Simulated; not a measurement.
# Timings for C2H8GeO3: r²SCAN and PBE0

C2H8GeO3 (SMILES C[CH2][Ge]([OH])([OH])[OH]) has 14 atoms, and is taken here as neutral and with spin multiplicity 3, which need not be its ground state. A run at the PBE0/def2-SVPD level (211 basis functions) needed 62 s, on 2 threads of an Arm Neoverse V1. Every run below took under five minutes.

Neighbour distances include: Ge–O 1.77 to 1.78 Å, Ge–C 1.93 Å, C–C 1.52 Å, O–H 0.96 Å. Single point, run with an electronic-structure code. Settings: def2-SVPD (211 functions); unrestricted. PBE0 took 62 s on 2 threads of an Arm Neoverse V1. Result: energy −2382.48897 hartree.

Another geometry was used too. Neighbour distances include: Ge–O 1.75 Å, Ge–C 2.00 Å, C–C 1.52 Å, O–H 0.95 to 0.96 Å. Single point, computed with an electronic-structure code. Settings: def2-SVP (142 functions); unrestricted; no search from other starts. r²SCAN-D4 took 8.7 s on 2 threads of an Arm Neoverse V1. Result: energy −2382.88414 hartree.

The PBE0/def2-SVPD run was launched with `dft run input.yaml --threads 2 --pin off --max-ram 6090MiB --events-out events.jsonl --progress --plain --runs-dir runs`.

Times are wall-clock times, each measured once on a shared host, where other jobs can slow it. The program was a development build of December 2026, and later builds may differ in speed. Unless noted, its times include a search for a lower state from other starts. The results hold for the settings shown, and need not be converged.
